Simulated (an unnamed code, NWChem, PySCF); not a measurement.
# C5H8 at 17 levels of theory: results, times and hardware

C5H8 (SMILES C=CC(=C)C) has 13 atoms, and is taken here as neutral and with spin multiplicity 1. A run at the CCSD(T)/def2-TZVPP level (267 basis functions) needed 2.9 min in the unnamed code, on 4 threads of an Arm Neoverse V1.

Neighbour distances: C–C 1.33 to 1.50 Å, C–H 1.08 to 1.09 Å. Single points, run with the unnamed code. Each one ran with 4 threads of an Arm Neoverse V1.

| Method | Basis | Energy (hartree) | Correlation energy (hartree) | HOMO–LUMO gap (eV) | Dipole (D) | Wall time | Notes |
| --- | --- | --- | --- | --- | --- | --- | --- |
| BLYP-D4 | def2-TZVPP (267 functions) | −195.30114 | – | 4.00 | – | 2.1 s |  |
| revPBE-D4 | def2-TZVPP (267 functions) | −195.35355 | – | 4.04 | – | 2.1 s |  |
| B97M-V | def2-TZVPP (267 functions) | −195.38990 | – | 4.41 | – | 9.0 s |  |
| r²SCAN-D4 | def2-TZVPP (267 functions) | −195.25843 | – | 4.34 | 0.31 | 4.8 s | also forces |
| HSE06-D4 | def2-TZVPP (267 functions) | −195.12913 | – | 5.17 | – | 3.2 s |  |
| PBE0-D4 | def2-TZVPP (267 functions) | −195.14173 | – | 5.94 | – | 2.7 s |  |
| r²SCANh-D4 | def2-TZVPP (267 functions) | −195.25042 | – | 5.06 | – | 4.8 s |  |
| PBE-QIDH | def2-TZVPP (267 functions) | −195.10284 | – | – | – | 6.5 s | 5 frozen orbitals |
| MP2 | def2-QZVPP (525 functions) | −194.91958 | −0.87692 | – | – | 30 s | 5 frozen orbitals |
| RPA@PBE | def2-TZVPP (267 functions) | −195.36256 | −1.37549 | – | – | 5.5 s | 5 frozen orbitals |
| CCSD(T) | def2-TZVPP (267 functions) | −194.94340 | −0.90957 | – | – | 2.9 min | 5 frozen orbitals |

On like hardware and at like settings, PBE-QIDH/def2-TZVPP took about 3.0 times as long as BLYP-D4/def2-TZVPP, RPA@PBE/def2-TZVPP about 2.6 times and CCSD(T)/def2-TZVPP about 81 times. No ratio to BLYP-D4/def2-TZVPP is drawn for r²SCAN-D4/def2-TZVPP or MP2/def2-QZVPP, since the runs differ in settings.

Neighbour distances: C–C 1.33 to 1.50 Å, C–H 1.08 to 1.09 Å. Single points, run with PySCF 2.14.0. Settings: density fitting. Each run used 4 threads of an Intel Xeon at 2.7 GHz.

| Method | Basis | Energy (hartree) | Correlation energy (hartree) | HOMO–LUMO gap (eV) | Dipole (D) | Notes |
| --- | --- | --- | --- | --- | --- | --- |
| PBE-D4 | def2-TZVPP (267 functions) | −195.11558 | – | 4.01 | 0.29 |  |
| r²SCAN-D4 | def2-TZVPP (267 functions) | −195.25851 | – | 4.33 | 0.31 |  |
| PBE0-D4 | def2-TZVPP (267 functions) | −195.14172 | – | 5.93 | 0.28 |  |
| B2PLYP | def2-TZVPP (267 functions) | −195.19573 | – | – | – | 5 frozen orbitals |
| MP2 | cc-pVTZ (262 functions) | −194.85534 | −0.82716 | – | – | 5 frozen orbitals |
| CCSD(T) | cc-pVDZ (110 functions) | −194.73888 | −0.76420 | – | – | 5 frozen orbitals |

Neighbour distances at the start: C–C 1.35 to 1.51 Å, C–H 1.10 to 1.11 Å. Geometry optimisations, computed with the unnamed code.

| Method | Basis | Energy (hartree) | Dipole (D) | Wall time | Hardware |
| --- | --- | --- | --- | --- | --- |
| PBE-D4 | def2-SVP (110 functions) | −194.90082 | 0.30 | 5.5 s | 4 threads, Arm Neoverse V1 |
| r²SCAN-D4 | def2-TZVPP (267 functions) | −195.25849 | 0.31 | 70 s | 4 threads, Intel Xeon at 2.5 GHz (Skylake/Cascade Lake) |
| B3LYP-D4 | def2-TZVPP (267 functions) | −195.40751 | 0.28 | 75 s | 4 threads, Intel Xeon at 2.5 GHz (Skylake/Cascade Lake) |

No ratio to PBE-D4/def2-SVP is drawn for r²SCAN-D4/def2-TZVPP or B3LYP-D4/def2-TZVPP, since the runs differ in hardware and settings.

Neighbour distances: C–C 1.33 to 1.50 Å, C–H 1.08 to 1.09 Å. Single points with forces, run with NWChem 7.3.0. Settings: cc-pVDZ (110 functions).

| Method | Energy (hartree) | Correlation energy (hartree) | HOMO–LUMO gap (eV) | Dipole (D) | Hardware | Notes |
| --- | --- | --- | --- | --- | --- | --- |
| PBE | −195.03748 | – | 4.09 | 0.30 | 1 thread, AMD EPYC 7R43 (Zen 3) |  |
| HF | −193.97456 | – | 12.02 | 0.24 | 1 thread, AMD EPYC 9R45 (Zen 5) |  |
| PBE0 | −195.07186 | – | 6.05 | 0.28 | 1 thread, AMD EPYC 7R43 (Zen 3) |  |
| MP2 | −194.65365 | −0.67909 | – | – | 1 thread, AMD EPYC 9R45 (Zen 5) | 5 frozen orbitals |

At the same numerical settings on the same kind of machine, PBE0 took about as long as PBE. No ratio to PBE is drawn for MP2, since the runs differ in hardware and settings.

The CCSD(T)/def2-TZVPP run was launched with `dft run in.yaml --threads 4 --pin off --events-out ev --progress --plain --max-ram 10444MiB`.

Each time is the wall time of a single run on a host shared with other jobs, which makes it rough. The times of the unnamed code are those of a development build of December 2026. Unless noted, its times include a search for a lower state from other starts. The results hold for the settings shown, and need not be converged.
